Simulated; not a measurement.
# How long does PBE0 take for CH7B3O?

CH7B3O has 12 atoms, and is taken here with a charge of −1 and with spin multiplicity 2. A run at the PBE0-D4/def2-TZVPD level (251 basis functions) took 18 s, on 4 threads of an Arm Neoverse V2, building on an earlier run. Every run below took under a minute.

Neighbour distances: C–O 1.13 Å, B–C 1.53 Å, B–B 1.76 to 1.84 Å, B–H 1.21 to 1.33 Å. Single points, run with an electronic-structure code. Settings: def2-TZVPD (251 functions); unrestricted; no search from other starts; started from an earlier run. Each one ran with 4 threads of an Arm Neoverse V2.

| Method | Energy (hartree) | Wall time |
| --- | --- | --- |
| PBE-D4 | −191.87280 | 17 s |
| r²SCAN-D4 | −192.01424 | 24 s |
| PBE0-D4 | −191.89105 | 18 s |

No ratio to PBE-D4 is drawn for r²SCAN-D4 or PBE0-D4, because of a start from an earlier run. The highest filled level lies above zero in at least one run, where the extra charge is then held only by the finite basis.

The PBE0-D4 run was launched with `dft run in.yaml --threads 4 --pin off --events-out ev --progress --plain --max-ram 3916MiB`.

Times are wall-clock times, each measured once on a shared host, where other jobs can slow it. The times of the program are those of a development build of December 2026. The results hold for the settings shown, and need not be converged.
